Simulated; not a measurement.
# Timings for C5H7FGaN: MP2 and CCSD(T)

C5H7FGaN (SMILES Fc1cccc[n+]1[GaH3-]) has 15 atoms, and is taken here as neutral and with spin multiplicity 1. A run at the CCSD(T)/def2-SVP level (165 basis functions) finished in 1.9 min, on 2 threads of an Intel Xeon at 2.7 GHz. Every run below took under five minutes.

Neighbour distances include: Ga–N 2.18 Å, C–F 1.33 Å, C–N 1.33 to 1.35 Å, C–C 1.40 to 1.41 Å. Single points, run with an electronic-structure code. Each run used 2 threads of an Intel Xeon at 2.7 GHz.
- MP2 (def2-TZVPP, 363 functions; 16 frozen orbitals): 27 s; energy −2272.14827 hartree, correlation energy −1.47752 hartree
- CCSD(T) (def2-SVP, 165 functions; 16 frozen orbitals): 1.9 min; energy −2271.33374 hartree, correlation energy −1.30727 hartree

No ratio is drawn from the two times, since the runs differ in settings.

The CCSD(T)/def2-SVP run was launched with `dft run input.yaml --threads 2 --pin off --max-ram 5220MiB --events-out events.jsonl --progress --plain --runs-dir runs`.

Each time is the wall time of a single run on a shared host, where other jobs can slow it. The program was a development build of December 2026, and later builds may differ in speed. Unless noted, its times include a search for a lower state from other starts. The results hold for the settings shown, and need not be converged.
